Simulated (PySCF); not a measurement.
# The cost of calculations on C6H15FNPSi

C6H15FNPSi (SMILES CN=P1(C)CC[SiH](F)CC1) has 25 atoms, and is taken here as neutral and with spin multiplicity 1. An NMR calculation at the PBE0/pcSseg-1 level (259 basis functions) needed 76 s in PySCF, on 1 thread of an Arm Neoverse V2. Every run below took under five minutes.

Neighbour distances include: Si–F 1.63 Å, P–N 1.57 Å, C–P 1.82 to 1.85 Å, Si–C 1.87 to 1.88 Å. NMR calculations, run with PySCF 2.14.0 (with in-house routines). Settings: pcSseg-1 (259 functions); density fitting. Hardware for each run: 1 thread of an Arm Neoverse V2.
- B97-2: 73 s; mean C shielding 165.4 ppm, mean H shielding 29.53 ppm, HOMO–LUMO gap 5.98 eV
- PBE0 (continuum solvent, acetonitrile): 76 s; mean C shielding 166.7 ppm, mean H shielding 29.31 ppm, HOMO–LUMO gap 6.57 eV

No cost ratio is given, since the runs differ in settings.

Times are wall-clock times, each measured once on a shared host, where other jobs can slow it. The results hold for the settings shown, and need not be converged.
